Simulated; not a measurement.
# What HF and r²SCAN cost for Si3H4F

Si3H4F (SMILES F.[Si][SiH2][SiH]) has 8 atoms, and is taken here as neutral and with spin multiplicity 2. A run at the r²SCAN-D4/def2-SVP level (88 basis functions) finished in 3.9 s, on 2 threads of an Intel Xeon Platinum 8259CL (Cascade Lake). Every run below took under ten seconds.

Neighbour distances: Si–Si 2.28 to 2.30 Å, Si–H 1.51 to 1.56 Å, F–H 0.95 Å. No bond of normal length joins HF and Si3H3, which come within 1.63 Å. Single points, run with an electronic-structure code. Settings: unrestricted. Each one ran with 2 threads of an Intel Xeon Platinum 8259CL (Cascade Lake).
- r²SCAN-D4 (def2-SVP, 88 functions; no search from other starts): 3.9 s; energy −970.07069 hartree
- HF (STO-3G, 36 functions): 2.9 s; energy −956.94707 hartree

No ratio is drawn from the two times, since the runs differ in settings. ⟨S²⟩ of the unrestricted determinant reaches 1.07, against 0.75 for a pure spin state.

The r²SCAN-D4/def2-SVP run was launched with `dft run input.yaml --threads 2 --pin off --max-ram 4350MiB --events-out events.jsonl --progress --plain --runs-dir runs`.

Times are wall-clock times, each measured once on a shared host, where other jobs can slow it. The times of the program are those of a development build of December 2026. Unless noted, its times include a search for a lower state from other starts. The results hold for the settings shown, and need not be converged.
